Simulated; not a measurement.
# Cu8Te4 at 5 levels of theory: results, times and hardware

Cu8Te4 has 12 atoms, and is taken here as neutral and with spin multiplicity 1. A run at the RPA@PBE/def2-TZVP level (560 basis functions) needed 19 s, on one NVIDIA H100 GPU and 2 threads of an AMD EPYC 7R13 (Zen 3), building on an earlier run. Every run below took under a minute.

Neighbour distances: Cu–Te 2.51 to 2.69 Å, Cu–Cu 2.36 to 2.75 Å. Single points, run with an electronic-structure code. Settings: no search from other starts; core potential; started from an earlier run. Each one ran with one NVIDIA H100 GPU and 2 threads of an AMD EPYC 7R13 (Zen 3).

| Method | Basis | Energy (hartree) | Correlation energy (hartree) | HOMO–LUMO gap (eV) | Dipole (D) | Wall time | Notes |
| --- | --- | --- | --- | --- | --- | --- | --- |
| PBE-D4 | def2-TZVP (560 functions) | −14195.12106 | – | 1.13 | 2.87 | 11 s | density fitting; also forces |
| r²SCAN-D4 | def2-TZVP (560 functions) | −14197.37025 | – | 1.32 | – | 9.5 s | density fitting |
| PBE0-D4 | def2-SVP (352 functions) | −14193.18285 | – | 2.71 | – | 10 s |  |
| MP2 | def2-TZVP (560 functions) | −14185.44426 | −5.52811 | – | – | 16 s | 88 frozen orbitals |
| RPA@PBE | def2-TZVP (560 functions) | −14186.17064 | −6.77279 | – | – | 19 s | 88 frozen orbitals |

No ratio to PBE-D4/def2-TZVP is drawn for the higher levels, since the runs differ in settings.

The RPA@PBE/def2-TZVP run was launched with `dft run in.yaml --threads 2 --pin off --events-out ev --progress --plain --max-ram 32768MiB --backend cuda --devices 0, --max-vram 18GiB`.

Each time is the wall time of a single run on a host shared with other jobs, which makes it rough. Other jobs may have used the GPU too. The program was a development build of December 2026, and later builds may differ in speed. The results hold for the settings shown, and need not be converged.
